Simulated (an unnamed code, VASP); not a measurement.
# What r²SCAN cost for ZrInTe3

The system is a periodic cell of composition ZrInTe3. A run at the r²SCAN level (10 atoms, 6×6×6 k mesh) took 63 s in the unnamed code, on 1 thread of an AMD EPYC 9R45 (Zen 5).

Starting cell: 10 atoms, space group P1, edges of 7.469, 7.497 and 8.371 Å, angles of 64°, 63.3° and 59.8°, 34.80 Å³ per atom. Relaxation of cell and atoms, computed with VASP 6.6.1. Settings: plane waves to 600 eV with PAW (In_d, Te, Zr_sv); a 3×3×3 k mesh; no spin polarisation; PBE. Result: relaxed volume 34.37 Å³/atom, gap 0.60 eV.

Another cell: 10 atoms, space group R-3, edges of 8.303 Å, angles of 53.5°, 34.36 Å³ per atom. Single point with forces and stress, computed with the unnamed code. Settings: plane waves to 500 eV with PAW; a 6×6×6 k mesh; no spin polarisation. r²SCAN took 63 s on 1 thread of an AMD EPYC 9R45 (Zen 5). Result: gap 0.54 eV, pressure −0.6 GPa, largest force 0.194 eV/Å.

The r²SCAN run was launched with `dft run input.yaml --threads 1 --pin off --max-ram 2560MiB --backend cpu --events-out ev --progress --plain --runs-dir out`.

Each time is the wall time of a single run on a host shared with other jobs, which makes it rough. The times of the unnamed code are those of a development build of December 2026. Gaps are read on the k mesh, which can miss the band edges. Results belong to these settings; their convergence is not shown here.
